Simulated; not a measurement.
What r²SCAN and CCSD(T) cost for C5H4OS2

C5H4OS2 (SMILES O=Cc1cc(S)cs1) has 12 atoms, and is taken here as neutral and with spin multiplicity 1. A run at the CCSD(T)/def2-SVP level (140 basis functions) finished in 81 s, on 2 threads of an Intel Xeon at 2.5 GHz (Skylake/Cascade Lake). Every run below took under five minutes.

Neighbour distances include: C–S 1.72 to 1.77 Å, C–O 1.21 Å, C–C 1.38 to 1.46 Å, S–H 1.35 Å. Single points, computed with an electronic-structure code. Hardware for each run: 2 threads of an Intel Xeon at 2.5 GHz (Skylake/Cascade Lake).

Method   Basis                       Energy (hartree)  Correlation energy (hartree)  Wall time  Notes
MP2      def2-TZVPP (326 functions)  −1063.05106       −1.36319                      50 s       16 frozen orbitals
CCSD(T)  def2-SVP (140 functions)    −1062.28919       −1.18518                      81 s       16 frozen orbitals

No cost ratio is given, since the runs differ in settings.

Another geometry was used too. Neighbour distances include: C–S 1.71 to 1.76 Å, C–O 1.21 Å, C–C 1.37 to 1.45 Å, S–H 1.33 Å. Single point, run with an electronic-structure code. Settings: def2-SVP (140 functions); no search from other starts. r²SCAN-D4 took 6.6 s on 2 threads of an Intel Xeon at 2.5 GHz (Skylake/Cascade Lake). Result: energy −1063.88167 hartree, HOMO–LUMO gap 2.94 eV.

The CCSD(T)/def2-SVP run was launched with:
    dft run input.yaml --threads 2 --pin off --max-ram 5220MiB --events-out events.jsonl --progress --plain --runs-dir runs

Times are wall-clock times, each measured once on a host shared with other jobs, which makes it rough. The program was a development build of December 2026, and later builds may differ in speed. Unless noted, its times include a search for a lower state from other starts. Results belong to these settings; their convergence is not shown here.
